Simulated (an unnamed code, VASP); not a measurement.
The cost of calculations on CrC

The system is a crystal of composition CrC. A run at the HSE06 level (2 atoms, 6×6×6 k mesh) finished in 92 s in the unnamed code, on one NVIDIA H100 GPU and 2 threads of an AMD EPYC 7R13 (Zen 3).

Cell: 2 atoms, space group Fm-3m, edges of 2.905 Å, angles of 60°, 8.67 Å³ per atom. Single points with forces and stress, computed with the unnamed code. Settings: spin-polarised.

Method   Basis        k mesh    Gap (eV)  Pressure (GPa)  Net moment (μB)  Wall time  Hardware                                            Notes
PBE      PAW, 420 eV  8×8×8     none      −2.1            1.32             1.6 s      1 thread, Arm Neoverse V2                           also populations
r²SCAN   PAW, 500 eV  11×11×11  none      6.2             1.87             7.4 s      2 threads, Arm Neoverse V1                          also bands on a path and fields on a grid
HF       PAW, 420 eV  6×6×6     4.50      59.2            2.00             29 s       1 × NVIDIA H100 + 2 threads, AMD EPYC 7R13 (Zen 3)
HSE06    PAW, 420 eV  6×6×6     none      5.4             1.94             92 s       1 × NVIDIA H100 + 2 threads, AMD EPYC 7R13 (Zen 3)  also bands on a path
PBE0     PAW, 420 eV  6×6×6     none      5.2             1.94             23 s       1 × NVIDIA H100 + 2 threads, AMD EPYC 7R13 (Zen 3)
PBEsol0  PAW, 420 eV  6×6×6     none      −1.4            1.94             19 s       1 × NVIDIA H100 + 2 threads, AMD EPYC 7R13 (Zen 3)

No ratio to PBE is drawn for the higher levels, since the runs differ in hardware and settings.

The starting cell is the same as above. Relaxations of cell and atoms, computed with VASP 6.6.1. Further output: populations. Settings: plane waves to 600 eV with PAW (C, Cr_pv); spin-polarised.

Method  k mesh    Relaxed volume (Å³/atom)  Gap (eV)  Net moment (μB)  Hardware
PBE     11×11×11  8.56                      none      1.17             1 MPI rank, AMD EPYC 7R13 (Zen 3)
HSE06   6×6×6     8.85                      none      1.94             4 MPI ranks, Intel Xeon Platinum 8488C (Sapphire Rapids)

Each step of the HSE06 (VASP) run was launched with:
    mpirun -np 4 vasp_std > vasp.out

Times are wall-clock times, each measured once on a host shared with other jobs, which makes it rough. Other jobs may have used the GPU too. The unnamed code was a development build of December 2026, and later builds may differ in speed. With spin, its times can include a search for a lower state. Gaps are read on the k mesh, which can miss the band edges. Some runs may not have reached the lowest state. Results belong to these settings; their convergence is not shown here.
